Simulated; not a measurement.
How long does RPA@PBE take for CoO?

CoO has 2 atoms, and is taken here with a charge of +1 and with spin multiplicity 3, which need not be its ground state. A run at the RPA@PBE/def2-TZVPP level (95 basis functions) needed 24 s, on one NVIDIA H100 GPU and 2 threads of an AMD EPYC 7R13 (Zen 3). Every run below took under five minutes.

Neighbour distances: Co–O 1.70 Å. Single points, run with an electronic-structure code.

Method   Basis                      Energy (hartree)  Correlation energy (hartree)  Wall time  Hardware                                               Notes
BLYP     def2-TZVPP (95 functions)  −1457.71808       –                             51 s       1 × NVIDIA H100 + 2 threads, AMD EPYC 7R13 (Zen 3)     unrestricted
PBE      def2-TZVPP (95 functions)  −1457.32547       –                             28 s       1 × NVIDIA H100 + 2 threads, AMD EPYC 7R13 (Zen 3)     unrestricted
r²SCAN   def2-TZVPP (95 functions)  −1457.58260       –                             53 s       1 × NVIDIA H100 + 2 threads, AMD EPYC 7R13 (Zen 3)     unrestricted
HF       def2-TZVPP (95 functions)  −1455.96365       –                             39 s       1 thread, AMD EPYC 7R13 (Zen 3)                        unrestricted
B3LYP    def2-TZVPP (95 functions)  −1457.66274       –                             52 s       1 × NVIDIA H100 + 2 threads, AMD EPYC 7R13 (Zen 3)     unrestricted
PBE0     def2-TZVPP (95 functions)  −1457.31463       –                             44 s       1 × NVIDIA H100 + 2 threads, AMD EPYC 7R13 (Zen 3)     unrestricted
ωB97M-V  def2-TZVPP (95 functions)  −1457.52270       –                             3.5 min    1 × NVIDIA H100 + 2 threads, AMD EPYC 7R13 (Zen 3)     unrestricted
B2PLYP   def2-TZVPP (95 functions)  −1457.29063       –                             92 s       1 × NVIDIA H100 + 2 threads, AMD EPYC 7R13 (Zen 3)     10 frozen orbitals; unrestricted
MP2      def2-SVP (45 functions)    −1455.89260       −0.31287                      11 s       1 thread, Intel Xeon Platinum 8488C (Sapphire Rapids)  10 frozen orbitals; restricted open-shell
RPA@PBE  def2-TZVPP (95 functions)  −1456.62267       −0.86171                      24 s       1 × NVIDIA H100 + 2 threads, AMD EPYC 7R13 (Zen 3)     10 frozen orbitals; unrestricted

No ratio to PBE/def2-TZVPP is drawn for the higher levels, because of different hardware or settings or searches for a lower state. ⟨S²⟩ of the unrestricted determinant reaches 3.03, against 2.00 for a pure spin state.

The RPA@PBE/def2-TZVPP run was launched with:
    dft run in.yaml --threads 2 --pin off --events-out ev --progress --plain --max-ram 23808MiB --backend cuda --devices 0, --max-vram 18GiB

Times are wall-clock times, each measured once on a host shared with other jobs, which makes it rough. Other jobs may have used the GPU too. The program was a development build of December 2026, and later builds may differ in speed. Unless noted, its times include a search for a lower state from other starts. The results hold for the settings shown, and need not be converged.
